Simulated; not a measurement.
# Timings for Ca2H6O5: PBE and PBE0

Ca2H6O5 has 13 atoms, and is taken here as neutral and with spin multiplicity 3, which need not be its ground state. A run at the PBE0-D4/def2-TZVP level (263 basis functions) took 55 s, on 4 threads of an Arm Neoverse V1. Every run below took under a minute.

Neighbour distances: Ca–Ca 3.39 Å, Ca–O 2.02 to 2.38 Å, Ca–H 2.31 Å, O–H 0.96 to 1.03 Å. Single points, run with an electronic-structure code. Settings: def2-TZVP (263 functions); unrestricted; no search from other starts. Each one ran with 4 threads of an Arm Neoverse V1.
- PBE-D4 (started from an earlier run): 23 s; energy −1734.41020 hartree
- PBE0-D4: 55 s; energy −1734.46228 hartree

No ratio is drawn from the two times, since the runs differ in settings.

The PBE0-D4 run was launched with `dft run in.yaml --threads 4 --pin off --events-out ev --progress --plain --max-ram 4787MiB`.

Each time is the wall time of a single run on a shared host, where other jobs can slow it. The program was a development build of December 2026, and later builds may differ in speed. Results belong to these settings; their convergence is not shown here.
